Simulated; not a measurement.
# Timings for Si2H5OCl2F: PBE and PBE0

Si2H5OCl2F has 11 atoms, and is taken here as neutral and with spin multiplicity 1. A geometry optimisation at the PBE0-D4/def2-SVP level (125 basis functions) needed 62 s, on 4 threads of an Arm Neoverse V1.

Neighbour distances at the start include: Si–Cl 2.05 Å, Si–F 1.60 Å, Si–O 1.63 to 1.67 Å, Cl–H 1.33 Å. No bond of normal length joins Si2H4OClF and HCl, which come within 1.86 Å. Geometry optimisation, computed with an electronic-structure code. Settings: def2-SVP (125 functions). PBE0-D4 took 62 s on 4 threads of an Arm Neoverse V1. Result: energy −1676.32453 hartree, dipole 2.52 D.

Neighbour distances at the start include: Si–Cl 2.07 Å, Si–F 1.62 Å, Si–O 1.64 to 1.69 Å, Cl–H 1.34 Å. No bond of normal length joins Si2H4OClF and HCl, which come within 1.86 Å. Geometry optimisation, computed with an electronic-structure code. Settings: def2-SVP (125 functions). PBE took 52 s on 4 threads of an Arm Neoverse V2. Result: energy −1676.17510 hartree, dipole 1.51 D.

The PBE0-D4 run was launched with `dft run input.yaml --threads 4 --pin off --max-ram 5120MiB --backend cpu --events-out ev --progress --plain --runs-dir out`.

Each time is the wall time of a single run on a host shared with other jobs, which makes it rough. The program was a development build of December 2026, and later builds may differ in speed. Unless noted, its times include a search for a lower state from other starts. Results belong to these settings; their convergence is not shown here.
